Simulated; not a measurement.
# Timings for C2H7SZn: r²SCAN, CCSD(T) and more

C2H7SZn (SMILES C[CH2][Zn][SH2+]) has 11 atoms, and is taken here with a charge of +1 and with spin multiplicity 1. A run at the CCSD(T)/def2-SVP level (112 basis functions) needed 16 s, on 2 threads of an Intel Xeon at 2.7 GHz. Every run below took under a minute.

Neighbour distances include: Zn–S 2.44 Å, Zn–C 1.95 Å, C–C 1.52 Å, S–H 1.36 Å. Single points, computed with an electronic-structure code. Hardware for each run: 2 threads of an Intel Xeon at 2.7 GHz.
- MP2 (def2-TZVPP, 266 functions; 12 frozen orbitals): 8.1 s; energy −2256.32004 hartree, correlation energy −1.36809 hartree
- CCSD(T) (def2-SVP, 112 functions; 12 frozen orbitals): 16 s; energy −2255.33202 hartree, correlation energy −0.84750 hartree

No ratio is drawn from the two times, since the runs differ in settings.

Another geometry was used too. Neighbour distances include: Zn–S 2.74 Å, Zn–C 2.05 Å, C–C 1.50 Å, S–H 1.33 Å. Single point, computed with an electronic-structure code. Settings: def2-SVP (112 functions); no search from other starts. r²SCAN-D4 took 2.6 s on 2 threads of an Intel Xeon at 2.7 GHz. Result: energy −2257.21126 hartree.

The CCSD(T)/def2-SVP run was launched with `dft run input.yaml --threads 2 --pin off --max-ram 4350MiB --events-out events.jsonl --progress --plain --runs-dir runs`.

Times are wall-clock times, each measured once on a shared host, where other jobs can slow it. The times of the program are those of a development build of December 2026. Unless noted, its times include a search for a lower state from other starts. Results belong to these settings; their convergence is not shown here.
